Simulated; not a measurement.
# C4H4HfO2: results and run times by method

C4H4HfO2 has 11 atoms, and is taken here as neutral and with spin multiplicity 1. A run at the CCSD(T)/def2-SVP level (136 basis functions) needed 55 s, on 2 threads of an Arm Neoverse V2. Every run below took under a minute.

Neighbour distances include: Hf–O 1.90 to 2.16 Å, Hf–C 2.20 to 2.60 Å, C–O 1.26 Å, C–C 1.23 to 1.24 Å. Single points, computed with an electronic-structure code. Settings: core potential. Hardware for each run: 2 threads of an Arm Neoverse V2.

| Method | Basis | Energy (hartree) | Correlation energy (hartree) | Wall time | Notes |
| --- | --- | --- | --- | --- | --- |
| MP2 | def2-TZVPP (298 functions) | −352.52515 | −1.40723 | 11 s | 6 frozen orbitals |
| CCSD(T) | def2-SVP (136 functions) | −351.90286 | −1.17292 | 55 s | 6 frozen orbitals |

No ratio is drawn from the two times, since the runs differ in settings.

The CCSD(T)/def2-SVP run was launched with `dft run input.yaml --threads 2 --pin off --max-ram 6090MiB --events-out events.jsonl --progress --plain --runs-dir runs`.

Each time is the wall time of a single run on a shared host, where other jobs can slow it. The program was a development build of December 2026, and later builds may differ in speed. Unless noted, its times include a search for a lower state from other starts. Results belong to these settings; their convergence is not shown here.
